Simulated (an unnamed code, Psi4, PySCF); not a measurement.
Timings for C2H8N2: PBE, CCSD(T) and more

C2H8N2 (SMILES CCNN) has 12 atoms, and is taken here as neutral and with spin multiplicity 1. A run at the CCSD(T)/def2-TZVPP level (236 basis functions) took 32 s in the unnamed code, on 4 threads of an AMD EPYC 9R45 (Zen 5).

Neighbour distances include: N–N 1.41 Å, C–N 1.45 Å, C–C 1.52 Å, N–H 1.01 to 1.02 Å. Single points, computed with the unnamed code. Hardware for each run: 4 threads of an AMD EPYC 9R45 (Zen 5).

Method     Basis                       Energy (hartree)  Correlation energy (hartree)  HOMO–LUMO gap (eV)  Dipole (D)  Wall time  Notes
LDA        def2-TZVPP (236 functions)  −188.90024        –                             5.21                –           0.55 s
revPBE-D4  def2-TZVPP (236 functions)  −190.53201        –                             5.27                –           0.75 s
B97M-V     def2-TZVPP (236 functions)  −190.54602        –                             5.92                –           2.8 s
r²SCAN-D4  def2-TZVPP (236 functions)  −190.45240        –                             6.29                1.67        1.6 s      also forces
HSE06-D4   def2-TZVPP (236 functions)  −190.33478        –                             6.77                –           1.1 s
LC-ωPBE    def2-TZVPP (236 functions)  −190.45766        –                             12.43               –           1.0 s
PBE0-D4    def2-TZVPP (236 functions)  −190.34617        –                             7.55                –           0.95 s
B2PLYP     def2-TZVPP (236 functions)  −190.39919        –                             –                   –           1.9 s      4 frozen orbitals
MP2        def2-QZVPP (468 functions)  −190.16924        −0.83752                      –                   –           8.5 s      4 frozen orbitals
RPA@PBE    def2-TZVPP (236 functions)  −190.57129        −1.28760                      –                   –           2.1 s      4 frozen orbitals
CCSD(T)    def2-TZVPP (236 functions)  −190.17725        −0.85497                      –                   –           32 s       4 frozen orbitals

On like hardware and at like settings, B2PLYP/def2-TZVPP took about 0.69 times as long as B97M-V/def2-TZVPP, RPA@PBE/def2-TZVPP about 0.76 times and CCSD(T)/def2-TZVPP about 12 times. A ratio under one can come from fewer iterations or a quieter host. No ratio to B97M-V/def2-TZVPP is drawn for PBE0-D4/def2-TZVPP or MP2/def2-QZVPP, because of different settings or a very short run.

Neighbour distances include: N–N 1.41 Å, C–N 1.45 Å, C–C 1.52 Å, N–H 1.01 to 1.02 Å. Single points, run with PySCF 2.14.0. Hardware for each run: 1 thread of an Intel Xeon at 2.7 GHz.

Method   Basis                    Energy (hartree)  Correlation energy (hartree)  HOMO–LUMO gap (eV)  Dipole (D)  Notes
PBE      cc-pVDZ (96 functions)   −190.24226        –                             5.67                1.42        also forces
HF       def2-SVP (96 functions)  −189.10389        –                             14.86               1.92        also forces
PBE0     def2-SVP (96 functions)  −190.12299        –                             8.07                1.71        also forces
CCSD(T)  pcseg-1 (96 functions)   −189.89612        −0.70435                      –                   –           4 frozen orbitals

Neighbour distances at the start include: N–N 1.47 Å, C–N 1.45 Å, C–C 1.53 Å, N–H 1.02 Å. Geometry optimisations, run with the unnamed code.

Method      Basis                      Energy (hartree)  Dipole (D)  Wall time  Hardware
PBE-D4      def2-SVPD (144 functions)  −190.12146        0.18        4.9 s      2 threads, AMD EPYC 9R45 (Zen 5)
r²SCAN-D4   6-31G* (76 functions)      −190.35668        0.25        22 s       1 thread, Arm Neoverse V2
r²SCANh-D4  def2-SVP (96 functions)    −190.21608        0.31        18 s       2 threads, Arm Neoverse V1

No ratio to PBE-D4/def2-SVPD is drawn for r²SCAN-D4/6-31G* or r²SCANh-D4/def2-SVP, since the runs differ in hardware and settings.

Neighbour distances include: N–N 1.41 Å, C–N 1.45 Å, C–C 1.52 Å, N–H 1.01 to 1.02 Å. Single points, computed with Psi4 1.11. Settings: density fitting. Hardware for each run: 2 threads of an AMD EPYC 7R43 (Zen 3).

Method    Basis                       Energy (hartree)  Correlation energy (hartree)  HOMO–LUMO gap (eV)  Dipole (D)  Notes
PBE-D4    def2-TZVPP (236 functions)  −190.32601        –                             5.24                1.64
B3LYP-D4  def2-TZVPP (236 functions)  −190.58603        –                             6.96                1.68
MP2       def2-QZVPP (468 functions)  −190.16894        −0.83730                      –                   –           4 frozen orbitals; density fitting for correlation
CCSD(T)   def2-TZVPP (236 functions)  −190.17774        −0.85553                      –                   –           4 frozen orbitals; density fitting for correlation

No ratio to PBE-D4/def2-TZVPP is drawn for B3LYP-D4/def2-TZVPP, MP2/def2-QZVPP or CCSD(T)/def2-TZVPP, since the runs differ in settings.

The CCSD(T)/def2-TZVPP (unnamed code) run was launched with:
    dft run in.yaml --threads 4 --pin off --events-out ev --progress --plain --max-ram 10444MiB

Each time is the wall time of a single run on a host shared with other jobs, which makes it rough. The times of the unnamed code are those of a development build of December 2026. Unless noted, its times include a search for a lower state from other starts. Results belong to these settings; their convergence is not shown here.
